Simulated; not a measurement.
Timings for Al2H3OF: PBE, CCSD(T) and more

Al2H3OF has 7 atoms, and is taken here as neutral and with spin multiplicity 1. A run at the CCSD(T)/def2-TZVPP level (188 basis functions) needed 46 s, on 2 threads of an Arm Neoverse V2.

Neighbour distances include: Al–Al 2.64 Å, Al–O 1.86 to 1.89 Å, Al–H 1.61 Å, F–H 0.94 Å. No bond of normal length joins HF and Al2H2O, which come within 2.53 Å. Single points, computed with an electronic-structure code. Settings: def2-TZVPP (188 functions). Hardware for each run: 2 threads of an Arm Neoverse V2.

Method     Energy (hartree)  Correlation energy (hartree)  HOMO–LUMO gap (eV)  Wall time  Notes
PBE-D4     −661.40154        –                             –                   2.0 s
r²SCAN-D4  −661.70469        –                             –                   4.7 s
B3LYP-D4   −661.90003        –                             –                   3.0 s
PBE0-D4    −661.43939        –                             3.36                2.9 s
ωB97M-V    −661.75995        –                             –                   9.5 s
CCSD(T)    −660.69217        −0.70511                      –                   46 s       12 frozen orbitals

On like hardware and at like settings, r²SCAN-D4 took about 2.3 times as long as PBE-D4, ωB97M-V about 4.7 times and CCSD(T) about 23 times.

The CCSD(T) run was launched with:
    dft run in.yaml --threads 2 --pin off --events-out ev --progress --plain --max-ram 4352MiB

Each time is the wall time of a single run on a shared host, where other jobs can slow it. The times of the program are those of a development build of December 2026. Unless noted, its times include a search for a lower state from other starts. The results hold for the settings shown, and need not be converged.
